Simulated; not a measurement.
What r²SCAN and CCSD(T) cost for C2H6FInSi

C2H6FInSi has 11 atoms, and is taken here as neutral and with spin multiplicity 1. A run at the CCSD(T)/def2-SVP level (116 basis functions) needed 21 s, on 2 threads of an Arm Neoverse V1.

Neighbour distances include: In–C 2.33 Å, Si–F 1.68 Å, Si–C 1.83 to 1.87 Å, Si–H 1.49 Å. Single points, run with an electronic-structure code. Settings: core potential. Each one ran with 2 threads of an Arm Neoverse V1.

Method   Basis                       Energy (hartree)  Correlation energy (hartree)  HOMO–LUMO gap (eV)  Dipole (D)  Wall time  Notes
PBE0     def2-SVPD (167 functions)   −658.84426        –                             4.08                1.55        8.7 s      also forces
MP2      def2-TZVPP (269 functions)  −657.98763        −0.99850                      –                   –           10 s       12 frozen orbitals
CCSD(T)  def2-SVP (116 functions)    −657.37330        −0.71012                      –                   –           21 s       12 frozen orbitals

No ratio to PBE0/def2-SVPD is drawn for MP2/def2-TZVPP or CCSD(T)/def2-SVP, since the runs differ in settings.

Another geometry was used too. Neighbour distances include: In–C 2.46 Å, Si–F 1.72 Å, Si–C 1.85 to 1.90 Å, Si–H 1.47 Å. Single point, computed with an electronic-structure code. Settings: def2-SVP (116 functions); no search from other starts; core potential. r²SCAN-D4 took 2.9 s on 2 threads of an Arm Neoverse V1. Result: energy −659.08914 hartree.

The CCSD(T)/def2-SVP run was launched with:
    dft run input.yaml --threads 2 --pin off --max-ram 4350MiB --events-out events.jsonl --progress --plain --runs-dir runs

Each time is the wall time of a single run on a shared host, where other jobs can slow it. The program was a development build of December 2026, and later builds may differ in speed. Unless noted, its times include a search for a lower state from other starts. The results hold for the settings shown, and need not be converged.
